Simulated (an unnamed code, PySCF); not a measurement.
# CH9BSi2: results and run times by method

CH9BSi2 (SMILES BC[SiH2][SiH3]) has 13 atoms, and is taken here as neutral and with spin multiplicity 1. A run at the CCSD(T)/def2-TZVPP level (272 basis functions) took 1.8 min in the unnamed code, on 4 threads of an Arm Neoverse V2.

Neighbour distances include: Si–Si 2.34 Å, Si–C 1.91 Å, B–C 1.53 Å, Si–H 1.49 Å. Single points, run with the unnamed code. Hardware for each run: 4 threads of an Arm Neoverse V2.

| Method | Basis | Energy (hartree) | Correlation energy (hartree) | HOMO–LUMO gap (eV) | Dipole (D) | Wall time | Notes |
| --- | --- | --- | --- | --- | --- | --- | --- |
| LDA | def2-TZVPP (272 functions) | −644.31342 | – | 4.53 | – | 1.6 s |  |
| revPBE-D4 | def2-TZVPP (272 functions) | −647.25629 | – | 4.81 | – | 2.3 s |  |
| B97M-V | def2-TZVPP (272 functions) | −647.23829 | – | 5.30 | – | 11 s |  |
| r²SCAN-D4 | def2-TZVPP (272 functions) | −647.27248 | – | 5.33 | 1.02 | 5.5 s | also forces |
| BHLYP-D4 | def2-TZVPP (272 functions) | −647.34667 | – | 8.84 | – | 3.1 s |  |
| HSE06-D4 | def2-TZVPP (272 functions) | −647.02259 | – | 6.02 | – | 3.4 s |  |
| PBE0-D4 | def2-TZVPP (272 functions) | −647.04190 | – | 6.79 | – | 3.4 s |  |
| PBE-QIDH | def2-TZVPP (272 functions) | −646.85393 | – | – | – | 6.0 s | 12 frozen orbitals |
| MP2 | def2-QZVPP (524 functions) | −646.27762 | −0.57265 | – | – | 24 s | 12 frozen orbitals |
| RPA@PBE | def2-TZVPP (272 functions) | −646.66053 | −1.02985 | – | – | 4.9 s | 12 frozen orbitals |
| CCSD(T) | def2-TZVPP (272 functions) | −646.31195 | −0.62816 | – | – | 1.8 min | 12 frozen orbitals |

On like hardware and at like settings, PBE-QIDH/def2-TZVPP took about 3.9 times as long as LDA/def2-TZVPP, RPA@PBE/def2-TZVPP about 3.1 times and CCSD(T)/def2-TZVPP about 69 times. No ratio to LDA/def2-TZVPP is drawn for r²SCAN-D4/def2-TZVPP or MP2/def2-QZVPP, since the runs differ in settings.

Another geometry was used too. Neighbour distances include: Si–Si 2.35 Å, Si–C 1.91 Å, B–C 1.54 Å, Si–H 1.50 Å. NMR calculations, run with PySCF 2.14.0 (with in-house routines). Settings: pcSseg-2 (284 functions); density fitting. Each one ran with 1 thread of an Arm Neoverse V1.

| Method | Mean C shielding (ppm) | Mean H shielding (ppm) | HOMO–LUMO gap (eV) |
| --- | --- | --- | --- |
| PBE | 151.1 | 26.81 | 4.70 |
| PBE0 | 159.0 | 27.01 | 6.76 |

The CCSD(T)/def2-TZVPP run was launched with `dft run in.yaml --threads 4 --pin off --events-out ev --progress --plain --max-ram 10444MiB`.

Times are wall-clock times, each measured once on a shared host, where other jobs can slow it. The unnamed code was a development build of December 2026, and later builds may differ in speed. Unless noted, its times include a search for a lower state from other starts. Results belong to these settings; their convergence is not shown here.
